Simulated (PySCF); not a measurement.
# What mPW1PW91 and PBE0 cost for C5H9FO

C5H9FO (SMILES FC1CCOCC1) has 16 atoms, and is taken here as neutral and with spin multiplicity 1. A TDDFT calculation at the PBE0/def2-SVPD level (218 basis functions) needed 59 s in PySCF, on 1 thread of an Arm Neoverse V1.

Neighbour distances: C–F 1.39 Å, C–O 1.41 Å, C–C 1.53 Å, C–H 1.09 to 1.10 Å. TDDFT calculations with polarisability, run with PySCF 2.14.0 (with in-house routines). Settings: density fitting. Hardware for each run: 1 thread of an Arm Neoverse V1.
- PBE0 (def2-SVPD, 218 functions; 6 singlets and 2 triplets): 59 s; lowest singlet excitation 6.90 eV, HOMO–LUMO gap 8.01 eV
- mPW1PW91 (3-21G, 81 functions; 3 singlets): 8.1 s; lowest singlet excitation 8.35 eV, HOMO–LUMO gap 9.80 eV

No ratio is drawn from the two times, since the runs differ in settings.

Each time is the wall time of a single run on a shared host, where other jobs can slow it. The results hold for the settings shown, and need not be converged.
